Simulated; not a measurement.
# K2H2: results and run times by method

K2H2 has 4 atoms, and is taken here as neutral and with spin multiplicity 3, which need not be its ground state. A run at the PBE0-D4/def2-TZVP level (78 basis functions) needed 1.9 s, on 4 threads of an Arm Neoverse V1. Every run below took under ten seconds.

Neighbour distances: K–K 3.57 Å, K–H 2.48 Å. Single points, run with an electronic-structure code. Settings: def2-TZVP (78 functions); unrestricted; no search from other starts. Each one ran with 4 threads of an Arm Neoverse V1.
- PBE-D4 (started from an earlier run): 1.2 s; energy −1200.46313 hartree
- r²SCAN-D4 (started from an earlier run): 2.9 s; energy −1200.82228 hartree
- PBE0-D4: 1.9 s; energy −1200.55017 hartree

No ratio to PBE-D4 is drawn for r²SCAN-D4 or PBE0-D4, because of different settings or a start from an earlier run.

The PBE0-D4 run was launched with `dft run in.yaml --threads 4 --pin off --events-out ev --progress --plain --max-ram 3916MiB`.

Each time is the wall time of a single run on a shared host, where other jobs can slow it. The program was a development build of December 2026, and later builds may differ in speed. Results belong to these settings; their convergence is not shown here.
